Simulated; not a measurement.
# YH3O3: results and run times by method

YH3O3 has 7 atoms, and is taken here with a charge of +1 and with spin multiplicity 2. A run at the PBE0/def2-TZVPD level (187 basis functions) needed 27 s, on 2 threads of an Arm Neoverse V2. Every run below took under a minute.

Neighbour distances: Y–O 2.03 Å, O–H 0.96 Å. Single point, run with an electronic-structure code. Settings: def2-TZVPD (187 functions); unrestricted; core potential. PBE0 took 27 s on 2 threads of an Arm Neoverse V2. Result: energy −265.48212 hartree.

Another geometry was used too. Neighbour distances: Y–O 1.84 to 2.28 Å, O–H 0.87 to 1.20 Å. The geometry need not be a minimum. Single point, run with an electronic-structure code. Settings: def2-SVP (88 functions); unrestricted; core potential. HF took 3.2 s on 4 threads of an Arm Neoverse V1. Result: energy −263.83932 hartree.

The PBE0/def2-TZVPD run was launched with `dft run input.yaml --threads 2 --pin off --max-ram 5220MiB --events-out events.jsonl --progress --plain --runs-dir runs`.

Each time is the wall time of a single run on a host shared with other jobs, which makes it rough. The times of the program are those of a development build of December 2026. Unless noted, its times include a search for a lower state from other starts. The results hold for the settings shown, and need not be converged.
